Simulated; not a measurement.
# C2H8CaSi at 2 levels of theory: results, times and hardware

C2H8CaSi has 12 atoms, and is taken here as neutral and with spin multiplicity 1. A run at the r²SCAN-D4/def2-SVP level (110 basis functions) needed 3.3 s, on 2 threads of an Arm Neoverse V2. Every run below took under ten seconds.

Neighbour distances include: Ca–C 2.93 to 3.03 Å, Si–C 1.88 Å, C–C 1.52 Å, Ca–H 2.00 to 2.36 Å. Single points, run with an electronic-structure code. Each run used 2 threads of an Arm Neoverse V2.
- r²SCAN-D4 (def2-SVP, 110 functions; no search from other starts): 3.3 s; energy −1047.67710 hartree
- HF (STO-3G, 40 functions): 0.16 s; energy −1035.00366 hartree

No ratio is drawn from the two times, since the runs differ in settings.

The r²SCAN-D4/def2-SVP run was launched with `dft run input.yaml --threads 2 --pin off --max-ram 4350MiB --events-out events.jsonl --progress --plain --runs-dir runs`.

Each time is the wall time of a single run on a shared host, where other jobs can slow it. The times of the program are those of a development build of December 2026. Unless noted, its times include a search for a lower state from other starts. The results hold for the settings shown, and need not be converged.
